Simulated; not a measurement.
# What PBE and CCSD(T) cost for C2H4BFOSe

C2H4BFOSe (SMILES OB1CC1(F)[SeH]) has 10 atoms, and is taken here as neutral and with spin multiplicity 1. A run at the CCSD(T)/def2-TZVPP level (259 basis functions) took 11 min, on 4 threads of an Arm Neoverse N1.

Neighbour distances include: C–Se 1.91 Å, C–F 1.37 Å, B–O 1.33 Å, C–C 1.54 Å. Single points, computed with an electronic-structure code. Each run used 4 threads of an Arm Neoverse N1.

| Method | Basis | Energy (hartree) | Correlation energy (hartree) | HOMO–LUMO gap (eV) | Dipole (D) | Wall time | Notes |
| --- | --- | --- | --- | --- | --- | --- | --- |
| PBE-D4 | def2-TZVPP (259 functions) | −2679.53229 | – | 4.12 | 1.07 | 5.5 s | also forces |
| r²SCAN-D4 | def2-TZVPP (259 functions) | −2680.04781 | – | 4.69 | 1.09 | 11 s | also forces |
| B3LYP-D4 | def2-TZVPP (259 functions) | −2680.24949 | – | 5.87 | 1.12 | 11 s | also forces |
| PBE0-D4 | def2-TZVPP (259 functions) | −2679.61756 | – | 6.30 | – | 7.0 s |  |
| ωB97X-V | def2-TZVPP (259 functions) | −2679.88874 | – | 10.89 | – | 17 s |  |
| B2PLYP | def2-TZVPP (259 functions) | −2679.61903 | – | – | – | 14 s | 14 frozen orbitals |
| MP2 | def2-QZVPP (494 functions) | −2678.60505 | −1.55417 | – | – | 54 s | 14 frozen orbitals |
| CCSD(T) | def2-TZVPP (259 functions) | −2678.24257 | −1.25135 | – | – | 11 min | 14 frozen orbitals |

On like hardware and at like settings, r²SCAN-D4/def2-TZVPP took about 2.0 times as long as PBE-D4/def2-TZVPP, and B3LYP-D4/def2-TZVPP about 2.0 times. No ratio to PBE-D4/def2-TZVPP is drawn for the other higher levels, since the runs differ in settings.

The CCSD(T)/def2-TZVPP run was launched with `dft run in.yaml --threads 4 --pin off --events-out ev --progress --plain --max-ram 10444MiB`.

Each time is the wall time of a single run on a shared host, where other jobs can slow it. The times of the program are those of a development build of December 2026. Unless noted, its times include a search for a lower state from other starts. The results hold for the settings shown, and need not be converged.
